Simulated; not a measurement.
C4H9OPSi at 3 levels of theory: results, times and hardware

C4H9OPSi (SMILES P[SiH]1CCC=CO1) has 16 atoms, and is taken here as neutral and with spin multiplicity 1. A run at the CCSD(T)/def2-SVP level (151 basis functions) finished in 17 s, on 2 threads of an Intel Xeon 6975P-C (Granite Rapids).

Neighbour distances include: Si–P 2.27 Å, Si–O 1.70 Å, Si–C 1.88 Å, C–O 1.36 Å. Single points, computed with an electronic-structure code. Each one ran with 2 threads of an Intel Xeon 6975P-C (Granite Rapids).

Method   Basis                       Energy (hartree)  Correlation energy (hartree)  Wall time  Notes
MP2      def2-TZVPP (365 functions)  −862.55378        −1.16504                      12 s       15 frozen orbitals
CCSD(T)  def2-SVP (151 functions)    −861.94851        −1.04713                      17 s       15 frozen orbitals

No ratio is drawn from the two times, since the runs differ in settings.

Another geometry was used too. Neighbour distances include: Si–P 2.24 Å, Si–O 1.64 Å, Si–C 1.90 Å, C–O 1.36 Å. Single point, run with an electronic-structure code. Settings: def2-SVP (151 functions); no search from other starts. r²SCAN-D4 took 1.8 s on 2 threads of an Intel Xeon 6975P-C (Granite Rapids). Result: energy −863.38032 hartree, HOMO–LUMO gap 5.52 eV.

The CCSD(T)/def2-SVP run was launched with:
    dft run input.yaml --threads 2 --pin off --max-ram 5220MiB --events-out events.jsonl --progress --plain --runs-dir runs

Each time is the wall time of a single run on a shared host, where other jobs can slow it. The times of the program are those of a development build of December 2026. Unless noted, its times include a search for a lower state from other starts. Results belong to these settings; their convergence is not shown here.
